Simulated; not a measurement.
# How long does PBE0 take for C2H4NSi?

C2H4NSi has 8 atoms, and is taken here with a charge of +1 and with spin multiplicity 1. A geometry optimisation at the PBE0-D4/def2-TZVP level (154 basis functions) took 2.3 min, on 2 threads of an Arm Neoverse V1.

Neighbour distances at the start: Si–C 1.69 to 1.88 Å, C–N 1.31 Å, N–H 1.03 Å, C–H 1.10 to 1.11 Å. Geometry optimisation, run with an electronic-structure code. Settings: def2-TZVP (154 functions). PBE0-D4 took 2.3 min on 2 threads of an Arm Neoverse V1. Result: energy −422.32748 hartree.

Neighbour distances at the start: Si–C 1.68 to 1.84 Å, C–N 1.28 Å, N–H 1.02 Å, C–H 1.06 to 1.08 Å. Geometry optimisation, run with an electronic-structure code. Settings: def2-SVP (80 functions). PBE-D4 took 7.0 s on 2 threads of an Arm Neoverse V1. Result: energy −421.94727 hartree.

The PBE0-D4/def2-TZVP run was launched with `dft run in.yaml --threads 2 --pin off --events-out ev --progress --plain --max-ram 4352MiB`.

Each time is the wall time of a single run on a shared host, where other jobs can slow it. The program was a development build of December 2026, and later builds may differ in speed. Unless noted, its times include a search for a lower state from other starts. Results belong to these settings; their convergence is not shown here.
